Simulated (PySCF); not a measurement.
How long does CCSD(T) take for Si2H7OF?

Si2H7OF has 11 atoms, and is taken here as neutral and with spin multiplicity 1. A run at the CCSD(T)/def2-TZVP level (178 basis functions) took 7.9 min in PySCF, on 2 threads of an Intel Xeon Platinum 8259CL (Cascade Lake). Every run below took under ten minutes.

Neighbour distances: Si–F 1.92 Å, Si–O 1.68 to 1.82 Å, Si–H 1.48 to 1.51 Å, O–H 1.08 Å. The geometry comes from a search for a transition state. Single points, run with PySCF 2.14.0. Settings: density fitting. Hardware for each run: 2 threads of an Intel Xeon Platinum 8259CL (Cascade Lake).

Method     Basis                       Energy (hartree)  Correlation energy (hartree)  HOMO–LUMO gap (eV)  Dipole (D)  Wall time  Notes
PBE-D4     def2-TZVPP (244 functions)  −757.91465        –                             5.35                3.09        32 s
SVWN5      def2-TZVPP (244 functions)  −754.86575        –                             5.13                3.10        24 s
r²SCAN-D4  def2-TZVPP (244 functions)  −758.26787        –                             6.08                3.16        59 s
B3LYP-D4   def2-TZVPP (244 functions)  −758.46447        –                             7.18                3.23        25 s
PBE0-D4    def2-TZVPP (244 functions)  −757.97590        –                             7.56                3.22        25 s
ωB97M-V    def2-TZVPP (244 functions)  −758.29149        –                             11.54               3.24        2.5 min
PBE-QIDH   def2-TZVPP (244 functions)  −757.78465        –                             –                   –           28 s       12 frozen orbitals
MP2        def2-TZVPP (244 functions)  −757.16099        −0.78366                      –                   –           5.1 s      12 frozen orbitals
CCSD(T)    def2-TZVP (178 functions)   −757.20397        −0.82962                      –                   –           7.9 min    12 frozen orbitals

At the same numerical settings on the same kind of machine, ωB97M-V/def2-TZVPP took about 4.8 times as long as PBE-D4/def2-TZVPP, PBE-QIDH/def2-TZVPP about 0.89 times and MP2/def2-TZVPP about 0.16 times. A ratio under one can come from fewer iterations or a quieter host. No ratio to PBE-D4/def2-TZVPP is drawn for CCSD(T)/def2-TZVP, since the runs differ in settings.

The CCSD(T)/def2-TZVP run was launched with:
    python input.py

Times are wall-clock times, each measured once on a shared host, where other jobs can slow it. Results belong to these settings; their convergence is not shown here.
